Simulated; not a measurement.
How long does CCSD(T) take for C2H6BFO?

C2H6BFO has 11 atoms, and is taken here as neutral and with spin multiplicity 1. A run at the CCSD(T)/def2-TZVPP level (239 basis functions) needed 3.4 min, on 4 threads of an Arm Neoverse N1.

Neighbour distances include: C–F 1.40 Å, C–O 1.49 Å, B–O 1.70 Å, B–C 1.55 to 1.57 Å. Single points, run with an electronic-structure code. Each run used 4 threads of an Arm Neoverse N1.

Method     Basis                       Energy (hartree)  Correlation energy (hartree)  HOMO–LUMO gap (eV)  Dipole (D)  Wall time  Notes
LDA        def2-TZVPP (239 functions)  −277.61370        –                             5.61                –           1.6 s
BLYP-D4    def2-TZVPP (239 functions)  −279.75684        –                             5.59                –           2.9 s
B97M-V     def2-TZVPP (239 functions)  −279.77198        –                             6.45                –           12 s
r²SCAN-D4  def2-TZVPP (239 functions)  −279.67636        –                             6.60                3.86        6.0 s      also forces
HSE06-D4   def2-TZVPP (239 functions)  −279.50244        –                             7.44                –           3.9 s
PBE0-D4    def2-TZVPP (239 functions)  −279.51695        –                             8.23                –           3.6 s
ωB97X-V    def2-TZVPP (239 functions)  −279.73503        –                             12.71               –           10 s
B2PLYP     def2-TZVPP (239 functions)  −279.61690        –                             –                   –           7.0 s      5 frozen orbitals
MP2        def2-QZVPP (465 functions)  −279.31585        −1.01417                      –                   –           30 s       5 frozen orbitals
RPA@PBE    def2-TZVPP (239 functions)  −279.74490        −1.51035                      –                   –           7.0 s      5 frozen orbitals
CCSD(T)    def2-TZVPP (239 functions)  −279.30007        −1.01094                      –                   –           3.4 min    5 frozen orbitals

At the same numerical settings on the same kind of machine, B2PLYP/def2-TZVPP took about 4.4 times as long as LDA/def2-TZVPP, RPA@PBE/def2-TZVPP about 4.4 times and CCSD(T)/def2-TZVPP about 130 times. No ratio to LDA/def2-TZVPP is drawn for r²SCAN-D4/def2-TZVPP or MP2/def2-QZVPP, since the runs differ in settings.

The CCSD(T)/def2-TZVPP run was launched with:
    dft run in.yaml --threads 4 --pin off --events-out ev --progress --plain --max-ram 10444MiB

Each time is the wall time of a single run on a shared host, where other jobs can slow it. The times of the program are those of a development build of December 2026. Unless noted, its times include a search for a lower state from other starts. Results belong to these settings; their convergence is not shown here.
